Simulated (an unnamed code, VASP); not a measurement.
# AlB2 at 4 levels of theory: results, times and hardware

The system is a crystal of composition AlB2. A run at the HSE06 level (3 atoms, 9×9×8 k mesh) needed 2.3 min in the unnamed code, on 1 thread of an Intel Xeon Platinum 8375C (Ice Lake).

Cell: 3 atoms, space group P6/mmm, edges of 2.991, 2.991 and 3.263 Å, angles of 90°, 90° and 120°, 8.43 Å³ per atom. Single points with forces and stress, computed with the unnamed code. Settings: no spin polarisation.

| Method | Basis | k mesh | Gap (eV) | Pressure (GPa) | Wall time | Hardware | Notes |
| --- | --- | --- | --- | --- | --- | --- | --- |
| PBE | PAW, 420 eV | 9×9×6 | none | 3.7 | 0.97 s | 1 thread, Intel Xeon Platinum 8259CL (Cascade Lake) |  |
| r²SCAN | PAW, 500 eV | 9×9×6 | none | 1.1 | 2.1 s | 1 thread, Intel Xeon Platinum 8259CL (Cascade Lake) |  |
| HSE06 | PAW, 420 eV | 9×9×8 | none | 0.1 | 2.3 min | 1 thread, Intel Xeon Platinum 8375C (Ice Lake) | also bands on a path |

No ratio to PBE is drawn for r²SCAN or HSE06, since the runs differ in hardware or settings.

The starting cell is the same as above. Relaxations of cell and atoms, computed with VASP 6.6.1. Settings: plane waves to 600 eV with PAW (Al, B); a 15×15×11 k mesh; no spin polarisation. Each one ran with 1 MPI rank on an Intel Xeon Platinum 8375C (Ice Lake).

| Method | Relaxed volume (Å³/atom) | Gap (eV) |
| --- | --- | --- |
| PBEsol | 8.47 | none |
| r²SCAN | 8.43 | none |

The HSE06 run was launched with `dft run input.yaml --threads 1 --pin off --max-ram 3072MiB --backend cpu --events-out ev --progress --plain --runs-dir out`.

Times are wall-clock times, each measured once on a host shared with other jobs, which makes it rough. The unnamed code was a development build of December 2026, and later builds may differ in speed. The results hold for the settings shown, and need not be converged.
